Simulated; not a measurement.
# The cost of calculations on C3H2Li2

C3H2Li2 has 7 atoms, and is taken here as neutral and with spin multiplicity 1. A run at the r²SCAN-D4/def2-SVP level (70 basis functions) needed 1.2 s, on 1 thread of an Intel Xeon 6975P-C (Granite Rapids). Every run below took under ten seconds.

Neighbour distances include: C–C 1.37 to 1.48 Å, Li–C 2.04 to 2.24 Å, Li–Li 2.43 Å, C–H 1.07 Å. Single points, run with an electronic-structure code. Each run used 1 thread of an Intel Xeon 6975P-C (Granite Rapids).
- r²SCAN-D4 (def2-SVP, 70 functions; no search from other starts): 1.2 s; energy −130.22857 hartree
- HF (STO-3G, 27 functions): 0.12 s; energy −127.87061 hartree

No ratio is drawn from the two times, since the runs differ in settings.

The r²SCAN-D4/def2-SVP run was launched with `dft run input.yaml --threads 1 --pin off --max-ram 2610MiB --events-out events.jsonl --progress --plain --runs-dir runs`.

Times are wall-clock times, each measured once on a shared host, where other jobs can slow it. The times of the program are those of a development build of December 2026. Unless noted, its times include a search for a lower state from other starts. The results hold for the settings shown, and need not be converged.
